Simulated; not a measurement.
The cost of calculations on Pb3

Pb3 has 3 atoms, and is taken here with a charge of +1 and with spin multiplicity 2. A run at the CCSD(T)/def2-SVP level (78 basis functions) took 18 s, on 4 threads of an Arm Neoverse V1, building on an earlier run.

Neighbour distances: Pb–Pb 2.97 to 2.99 Å. Single points, run with an electronic-structure code. Settings: unrestricted; no search from other starts; core potential; started from an earlier run. Hardware for each run: 4 threads of an Arm Neoverse V1.

Method        Basis                      Energy (hartree)  Correlation energy (hartree)  Wall time  Notes
LDA           def2-TZVP (150 functions)  −577.66139        –                             2.5 s
PBE-D4        def2-TZVP (150 functions)  −578.54305        –                             6.5 s
r²SCAN-D4     def2-TZVP (150 functions)  −578.70485        –                             17 s       also forces
CAM-B3LYP-D4  def2-TZVP (150 functions)  −578.32531        –                             12 s
HSE06-D4      def2-TZVP (150 functions)  −578.43756        –                             9.5 s
PBE0-D4       def2-TZVP (150 functions)  −578.43828        –                             9.0 s
PBE-QIDH      def2-TZVP (150 functions)  −577.74845        –                             11 s       12 frozen orbitals
MP2           def2-TZVP (150 functions)  −576.46768        −1.11954                      9.0 s      12 frozen orbitals
RPA@PBE       def2-TZVP (150 functions)  −576.70992        −1.42908                      7.5 s      12 frozen orbitals
CCSD(T)       def2-SVP (78 functions)    −575.60523        −0.27113                      18 s       12 frozen orbitals

No ratio to PBE-D4/def2-TZVP is drawn for the higher levels, because of different settings or a start from an earlier run. ⟨S²⟩ of the unrestricted determinant reaches 1.96, against 0.75 for a pure spin state. The T1 diagnostic reaches 0.054, so coupled cluster is less dependable here than usual.

The CCSD(T)/def2-SVP run was launched with:
    dft run in.yaml --threads 4 --pin off --events-out ev --progress --plain --max-ram 3916MiB

Times are wall-clock times, each measured once on a shared host, where other jobs can slow it. The times of the program are those of a development build of December 2026. Results belong to these settings; their convergence is not shown here.
